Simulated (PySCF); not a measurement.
# C5H4F2Se at 2 levels of theory: results, times and hardware

C5H4F2Se (SMILES C#CCC(=[Se])C(F)F) has 12 atoms, and is taken here as neutral and with spin multiplicity 1. An NMR calculation at the PBE0/pcSseg-1 level (180 basis functions) took 47 s in PySCF, on 1 thread of an Arm Neoverse V1. Every run below took under a minute.

Neighbour distances: C–Se 1.75 Å, C–F 1.35 to 1.36 Å, C–C 1.20 to 1.51 Å, C–H 1.05 to 1.10 Å. NMR calculations, computed with PySCF 2.14.0 (with in-house routines). Settings: pcSseg-1 (180 functions); density fitting. Hardware for each run: 1 thread of an Arm Neoverse V1.

| Method | Mean C shielding (ppm) | Mean H shielding (ppm) | HOMO–LUMO gap (eV) | Wall time | Notes |
| --- | --- | --- | --- | --- | --- |
| HCTH407 | 66.9 | 26.97 | 1.60 | 34 s |  |
| PBE0 | 64.8 | 27.07 | 3.61 | 47 s | also field gradients, a triplet excitation and fields on a grid |

No cost ratio is given, since the runs differ in settings.

Each time is the wall time of a single run on a host shared with other jobs, which makes it rough. Results belong to these settings; their convergence is not shown here.
